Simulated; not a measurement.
# Timings for InTe4: PBE and r²SCAN

The system is a crystal of composition InTe4. A run at the r²SCAN level (5 atoms, 12×12×12 k mesh) took 3.0 min, on 1 thread of an Intel Xeon at 2.7 GHz.

Cell: 5 atoms, space group R-3m, edges of 9.693 Å, angles of 26.5°, 32.01 Å³ per atom. Single points with forces and stress, computed with an electronic-structure code. Settings: a 12×12×12 k mesh; no spin polarisation. Each run used 1 thread of an Intel Xeon at 2.7 GHz.

| Method | Basis | Gap (eV) | Pressure (GPa) | Largest force (eV/Å) | Wall time | Notes |
| --- | --- | --- | --- | --- | --- | --- |
| PBE | PAW, 420 eV | none | 0.0 | 0.008 | 6.9 min | also bands on a path, DOS, Bader charges, populations and fields on a grid |
| r²SCAN | PAW, 500 eV | none | −0.9 | 0.175 | 3.0 min |  |

No ratio is drawn from the two times, since the runs differ in settings.

The r²SCAN run was launched with `dft run input.yaml --threads 1 --pin off --max-ram 2560MiB --backend cpu --events-out ev --progress --plain --runs-dir out`.

Times are wall-clock times, each measured once on a host shared with other jobs, which makes it rough. The times of the program are those of a development build of December 2026. The results hold for the settings shown, and need not be converged.
